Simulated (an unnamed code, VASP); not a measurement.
# NaTlS2: results and run times by method

The system is a crystal of composition NaTlS2. A run at the G₀W₀@PBE level (4 atoms, 4×4×2 k mesh) took 5.9 min in the unnamed code, on 2 threads of an Arm Neoverse V1.

Cell: 4 atoms, space group P-4m2, edges of 4.104, 4.104 and 6.639 Å, angles of 90°, 27.96 Å³ per atom. Single points, run with the unnamed code. Settings: no spin polarisation.

| Method | Basis | k mesh | Gap (eV) | Pressure (GPa) | Largest force (eV/Å) | Wall time | Hardware | Notes |
| --- | --- | --- | --- | --- | --- | --- | --- | --- |
| PBE | PAW, 420 eV | 4×4×4 | 0.80 | 1.4 | 0.147 | 2.0 s | 4 threads, Arm Neoverse N1 | also forces and stress |
| r²SCAN | PAW, 500 eV | 6×6×4 | 1.08 | 0.0 | 0.001 | 17 s | 2 threads, Arm Neoverse N1 | also forces, stress and bands on a path |
| HSE06 | PAW, 420 eV | 4×4×2 | 1.70 | −0.3 | 0.169 | 17 s | 4 threads, Intel Xeon 6975P-C (Granite Rapids) | also forces, stress and bands on a path |
| HSE06 | PAW, 420 eV | 4×4×4 | 1.70 | −0.3 | 0.168 | 2.4 min | 2 threads, Intel Xeon Platinum 8375C (Ice Lake) | also forces, stress, bands on a path and fields on a grid |
| PBE0 | PAW, 420 eV | 4×4×4 | 2.37 | −0.4 | 0.187 | 2.3 min | 2 threads, Intel Xeon Platinum 8375C (Ice Lake) | also forces, stress, bands on a path and fields on a grid |
| G₀W₀@HSE06 | PAW, 420 eV | 4×4×2 | 2.20 | – | – | 11 min | 2 threads, Arm Neoverse V1 | 420 empty bands; screening to 140 eV; contour deformation |
| G₀W₀@LDA | PAW, 420 eV | 4×4×2 | 1.34 | – | – | 6.9 min | 2 threads, Arm Neoverse V1 | 420 empty bands; screening to 140 eV; contour deformation |
| G₀W₀@PBE | PAW, 420 eV | 4×4×2 | 1.67 | – | – | 5.9 min | 2 threads, Arm Neoverse V1 | 420 empty bands; screening to 140 eV; plasmon pole |

No ratio to PBE is drawn for the higher levels, since the runs differ in hardware and settings. The gap is 0.90 eV wider with HSE06 (4×4×4 mesh) than with PBE. The 2.20 eV of G₀W₀@HSE06 is a quasiparticle gap; its starting point has 1.70 eV.

Starting cell: 4 atoms, space group P-4m2, edges of 4.163, 4.163 and 6.672 Å, angles of 90°, 28.90 Å³ per atom. Relaxations of cell and atoms, computed with VASP 6.6.1. Settings: plane waves to 600 eV with PAW (Na_pv, S, Tl_d); a 6×6×4 k mesh; no spin polarisation.

| Method | Relaxed volume (Å³/atom) | Gap (eV) |
| --- | --- | --- |
| LDA | 26.53 | 0.73 |
| r²SCAN | 27.86 | 1.10 |

The cell relaxes to 27.86 Å³ per atom with r²SCAN, against 26.53 with LDA.

Starting cell: 4 atoms, space group P-4m2, edges of 4.104, 4.104 and 6.639 Å, angles of 90°, 27.96 Å³ per atom. Relaxation of cell and atoms, run with the unnamed code. Further output: fields on a grid. Settings: plane waves to 420 eV with PAW; a 4×4×2 k mesh; no spin polarisation. HSE06 took 90 s on 2 threads of an Intel Xeon Platinum 8375C (Ice Lake). Result: relaxed volume 27.94 Å³/atom, gap 1.72 eV.

The G₀W₀@PBE run was launched with `dft run input.yaml --threads 2 --pin off --max-ram 3686MiB --backend cpu --events-out ev --progress --plain --runs-dir out`.

Each time is the wall time of a single run on a host shared with other jobs, which makes it rough. The times of the unnamed code are those of a development build of December 2026. Gaps are read on the k mesh, which can miss the band edges. Results belong to these settings; their convergence is not shown here.
